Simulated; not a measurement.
# Timings for Si47HO96: PBE, HSE06 and more

The system is a supercell of composition Si47HO96 with a charge of −2 per cell. A run at the HSE06 level (144 atoms, 1×1×1 k mesh) finished in 8.3 min, on 8 threads of an Intel Xeon 6975P-C (Granite Rapids), building on an earlier run. Every run below took under ten minutes.

Cell: 144 atoms, edges of 11.362, 14.372 and 14.189 Å, angles of 90°, 90° and 108.4°, 15.27 Å³ per atom. Single points with forces, run with an electronic-structure code. Settings: a 1×1×1 k mesh; spin-polarised; total moment held. Hardware for each run: 8 threads of an Intel Xeon 6975P-C (Granite Rapids).

| Method | Basis | Gap (eV) | Largest force (eV/Å) | Net moment (μB) | Wall time | Notes |
| --- | --- | --- | --- | --- | --- | --- |
| PBE | PAW (an earlier set), 420 eV | 0.84 | 0.019 | 1.00 | 11 s | started from an earlier run |
| r²SCAN | PAW (an earlier set), 500 eV | 1.38 | 0.499 | 1.00 | 49 s |  |
| HSE06 | PAW (an earlier set), 420 eV | 2.30 | 0.673 | 1.00 | 8.3 min | started from an earlier run; also populations, field gradients and analysis of states |

No ratio to PBE is drawn for r²SCAN or HSE06, since the runs differ in settings. The gap is 1.46 eV wider with HSE06 than with PBE.

The HSE06 run was launched with `dft run input.yaml --threads 8 --pin off --max-ram 19783MiB --backend cpu --events-out ev --progress --plain --runs-dir out`.

Times are wall-clock times, each measured once on a shared host, where other jobs can slow it. The program was a development build of December 2026, and later builds may differ in speed. With spin, its times can include a search for a lower state. Gaps lie between the cell's highest filled and lowest empty level on the k mesh. The results hold for the settings shown, and need not be converged.
